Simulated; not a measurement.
# The cost of calculations on GaAlH2S

GaAlH2S (SMILES [AlH2][S][Ga]) has 5 atoms, and is taken here as neutral and with spin multiplicity 1. A run at the CCSD(T)/def2-TZVPP level (160 basis functions) finished in 24 s, on 2 threads of an Arm Neoverse V1.

Neighbour distances: Ga–S 2.34 Å, Al–S 2.15 Å, Al–H 1.58 to 1.60 Å. Single points, run with an electronic-structure code. Each run used 2 threads of an Arm Neoverse V1.

| Method | Basis | Energy (hartree) | Correlation energy (hartree) | HOMO–LUMO gap (eV) | Dipole (D) | Wall time | Notes |
| --- | --- | --- | --- | --- | --- | --- | --- |
| PBE0 | def2-TZVPD (161 functions) | −2566.25730 | – | 5.05 | 1.39 | 4.5 s | also forces |
| CCSD(T) | def2-TZVPP (160 functions) | −2564.46137 | −0.50466 | – | – | 24 s | 19 frozen orbitals |

No cost ratio is given, since the runs differ in settings.

Another geometry was used too. Neighbour distances: Ga–S 2.30 Å, Al–S 2.15 Å, Al–H 1.54 Å. Single point, computed with an electronic-structure code. Settings: def2-SVP (78 functions); no search from other starts. r²SCAN-D4 took 1.2 s on 2 threads of an Arm Neoverse V1. Result: energy −2566.22170 hartree.

The CCSD(T)/def2-TZVPP run was launched with `dft run input.yaml --threads 2 --pin off --max-ram 4350MiB --events-out events.jsonl --progress --plain --runs-dir runs`.

Each time is the wall time of a single run on a host shared with other jobs, which makes it rough. The times of the program are those of a development build of December 2026. Unless noted, its times include a search for a lower state from other starts. Results belong to these settings; their convergence is not shown here.
